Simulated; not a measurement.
# How long does r²SCAN take for Sn3C2?

The system is a crystal of composition Sn3C2. A run at the r²SCAN level (5 atoms, 12×12×12 k mesh) took 60 s, on 1 thread of an Arm Neoverse V2. Every run below took under five minutes.

Starting cell: 5 atoms, space group R-3m, edges of 8.598 Å, angles of 24.2°, 18.72 Å³ per atom. Relaxation of cell and atoms, run with an electronic-structure code. Settings: plane waves to 420 eV with PAW; a 6×6×6 k mesh; no spin polarisation. PBE took 36 s on 1 thread of an Intel Xeon at 2.7 GHz. Result: relaxed volume 17.13 Å³/atom, no gap.

Another cell: 5 atoms, space group R-3m, edges of 8.340 Å, angles of 24.3°, 17.30 Å³ per atom. Single point with forces and stress, run with an electronic-structure code. Settings: plane waves to 500 eV with PAW; a 12×12×12 k mesh; no spin polarisation. r²SCAN took 60 s on 1 thread of an Arm Neoverse V2. Result: no gap, pressure −2.5 GPa, largest force 0.083 eV/Å.

The r²SCAN run was launched with `dft run input.yaml --threads 1 --pin off --max-ram 2560MiB --backend cpu --events-out ev --progress --plain --runs-dir out`.

Times are wall-clock times, each measured once on a host shared with other jobs, which makes it rough. The times of the program are those of a development build of December 2026. Results belong to these settings; their convergence is not shown here.
